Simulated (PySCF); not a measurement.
# Timings for C2H5FSSi: PBE and PBE0

C2H5FSSi (SMILES CC(=S)[SiH2]F) has 10 atoms, and is taken here as neutral and with spin multiplicity 1. An NMR calculation at the PBE0/pcSseg-1 level (124 basis functions) finished in 21 s in PySCF, on 1 thread of an Arm Neoverse N1. Every run below took under five minutes.

Neighbour distances include: Si–F 1.63 Å, C–S 1.63 Å, Si–C 1.89 Å, C–C 1.49 Å. NMR calculations, computed with PySCF 2.14.0 (with in-house routines). Settings: density fitting. Hardware for each run: 1 thread of an Arm Neoverse N1.

| Method | Basis | Mean C shielding (ppm) | Mean H shielding (ppm) | HOMO–LUMO gap (eV) | Wall time | Notes |
| --- | --- | --- | --- | --- | --- | --- |
| PBE | pcSseg-2 (264 functions) | −11.6 | 26.94 | 1.91 | 68 s |  |
| PBE0 | pcSseg-1 (124 functions) | −8.1 | 26.99 | 4.13 | 21 s | continuum solvent, water; also field gradients and a triplet excitation |

No ratio is drawn from the two times, since the runs differ in settings.

Each time is the wall time of a single run on a host shared with other jobs, which makes it rough. Results belong to these settings; their convergence is not shown here.
